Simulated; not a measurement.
# How long does r²SCAN take for CdZn3Se4?

The system is a periodic cell of composition CdZn3Se4. A relaxation of cell and atoms at the r²SCAN level (16 atoms, 4×4×4 k mesh) took 3.6 min, on 8 threads of an AMD EPYC 7R43 (Zen 3).

Starting cell: 16 atoms, space group P1, edges of 7.059, 7.059 and 8.151 Å, angles of 90°, 106.8° and 99.6°, 23.93 Å³ per atom. Relaxations of cell and atoms, computed with an electronic-structure code. Settings: a 4×4×4 k mesh; no spin polarisation.
- PBE (plane waves to 420 eV with PAW (an earlier set)): 80 s on 8 threads of an Intel Xeon 6975P-C (Granite Rapids); relaxed volume 25.01 Å³/atom, gap 0.91 eV
- PBEsol (plane waves to 420 eV with PAW (an earlier set)): 78 s on 8 threads of an Intel Xeon 6975P-C (Granite Rapids); relaxed volume 23.70 Å³/atom, gap 0.96 eV
- r²SCAN (plane waves to 500 eV with PAW (an earlier set)): 3.6 min on 8 threads of an AMD EPYC 7R43 (Zen 3); relaxed volume 24.18 Å³/atom, gap 1.56 eV

No ratio to PBE is drawn for r²SCAN, since the runs differ in hardware and settings.

The r²SCAN run was launched with `dft run input.yaml --threads 8 --pin off --max-ram 22528MiB --backend cpu --events-out ev --progress --plain --runs-dir out`.

Times are wall-clock times, each measured once on a shared host, where other jobs can slow it. The program was a development build of December 2026, and later builds may differ in speed. Gaps are read on the k mesh, which can miss the band edges. Results belong to these settings; their convergence is not shown here.
